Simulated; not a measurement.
# Timings for WSi6: PBE, CCSD(T) and more

WSi6 has 7 atoms, and is taken here with a charge of +1 and with spin multiplicity 2. A run at the CCSD(T)/def2-SVP level (140 basis functions) took 61 s, on 4 threads of an Arm Neoverse V2, building on an earlier run. Every run below took under five minutes.

Neighbour distances: W–Si 2.39 to 3.04 Å, Si–Si 2.41 to 2.72 Å. Single points, run with an electronic-structure code. Settings: unrestricted; no search from other starts; core potential; started from an earlier run. Hardware for each run: 4 threads of an Arm Neoverse V2.

| Method | Basis | Energy (hartree) | Correlation energy (hartree) | Wall time | Notes |
| --- | --- | --- | --- | --- | --- |
| PBE-D4 | def2-TZVP (262 functions) | −1803.04943 | – | 10 s | also forces |
| revPBE-D4 | def2-TZVP (262 functions) | −1803.61805 | – | 8.5 s |  |
| r²SCAN-D4 | def2-TZVP (262 functions) | −1803.71199 | – | 26 s |  |
| HF | def2-TZVP (262 functions) | −1799.64043 | – | 92 s |  |
| PBE0-D4 | def2-TZVP (262 functions) | −1803.11237 | – | 26 s |  |
| r²SCAN0-D4 | def2-TZVP (262 functions) | −1803.60909 | – | 1.8 min |  |
| MP2 | def2-TZVP (262 functions) | −1800.73568 | −1.09522 | 17 s | 30 frozen orbitals |
| CCSD(T) | def2-SVP (140 functions) | −1799.98214 | −0.97470 | 61 s | 30 frozen orbitals |

No ratio to PBE-D4/def2-TZVP is drawn for the higher levels, since the runs differ in settings. ⟨S²⟩ of the unrestricted determinant reaches 1.73, against 0.75 for a pure spin state. The T1 diagnostic reaches 0.067, so coupled cluster is less dependable here than usual.

The CCSD(T)/def2-SVP run was launched with `dft run in.yaml --threads 4 --pin off --events-out ev --progress --plain --max-ram 4787MiB`.

Times are wall-clock times, each measured once on a shared host, where other jobs can slow it. The times of the program are those of a development build of December 2026. Results belong to these settings; their convergence is not shown here.
